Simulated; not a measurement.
# Timings for C4H4O2S: r²SCAN, CCSD(T) and more

C4H4O2S (SMILES Oc1cocc1S) has 11 atoms, and is taken here as neutral and with spin multiplicity 1. A run at the CCSD(T)/def2-SVP level (122 basis functions) finished in 29 s, on 2 threads of an Arm Neoverse V2. Every run below took under a minute.

Neighbour distances include: C–S 1.76 Å, C–O 1.35 to 1.36 Å, C–C 1.37 to 1.44 Å, S–H 1.35 Å. Single points, computed with an electronic-structure code. Each one ran with 2 threads of an Arm Neoverse V2.

| Method | Basis | Energy (hartree) | Correlation energy (hartree) | Wall time | Notes |
| --- | --- | --- | --- | --- | --- |
| MP2 | def2-TZVPP (284 functions) | −702.41021 | −1.27382 | 13 s | 11 frozen orbitals |
| CCSD(T) | def2-SVP (122 functions) | −701.73747 | −1.09355 | 29 s | 11 frozen orbitals |

No ratio is drawn from the two times, since the runs differ in settings.

Another geometry was used too. Neighbour distances include: C–S 1.75 Å, C–O 1.34 to 1.36 Å, C–C 1.36 to 1.43 Å, S–H 1.33 Å. Single point, run with an electronic-structure code. Settings: def2-SVP (122 functions); no search from other starts. r²SCAN-D4 took 3.0 s on 2 threads of an Arm Neoverse V2. Result: energy −702.89157 hartree, HOMO–LUMO gap 4.82 eV.

The CCSD(T)/def2-SVP run was launched with `dft run input.yaml --threads 2 --pin off --max-ram 5220MiB --events-out events.jsonl --progress --plain --runs-dir runs`.

Each time is the wall time of a single run on a host shared with other jobs, which makes it rough. The times of the program are those of a development build of December 2026. Unless noted, its times include a search for a lower state from other starts. Results belong to these settings; their convergence is not shown here.
